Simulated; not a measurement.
How long does PBE0 take for CH5BO2SSi?

CH5BO2SSi has 11 atoms, and is taken here as neutral and with spin multiplicity 1. A geometry optimisation at the PBE0-D4/STO-3G level (43 basis functions) needed 2.0 min, on 1 thread of an AMD EPYC (Zen 3). Every run below took under five minutes.

Neighbour distances at the start include: Si–O 1.69 Å, B–S 1.85 Å, Si–C 1.88 Å, B–Si 2.38 Å. Geometry optimisations, run with an electronic-structure code.

Method   Basis                   Energy (hartree)  Dipole (D)  Wall time  Hardware                                        Notes
HF       6-31G* (108 functions)  −901.78176        3.70        29 s       2 threads, Intel Xeon 6975P-C (Granite Rapids)  unrestricted
PBE0-D4  STO-3G (43 functions)   −893.19486        2.83        2.0 min    1 thread, AMD EPYC (Zen 3)                      no search from other starts

No ratio is drawn from the two times, since the runs differ in hardware and settings.

The PBE0-D4/STO-3G run was launched with:
    dft run input.yaml --threads 1 --pin off --max-ram 2048MiB --backend cpu --events-out ev --progress --plain --runs-dir out

Each time is the wall time of a single run on a host shared with other jobs, which makes it rough. The times of the program are those of a development build of December 2026. Unless noted, its times include a search for a lower state from other starts. The results hold for the settings shown, and need not be converged.
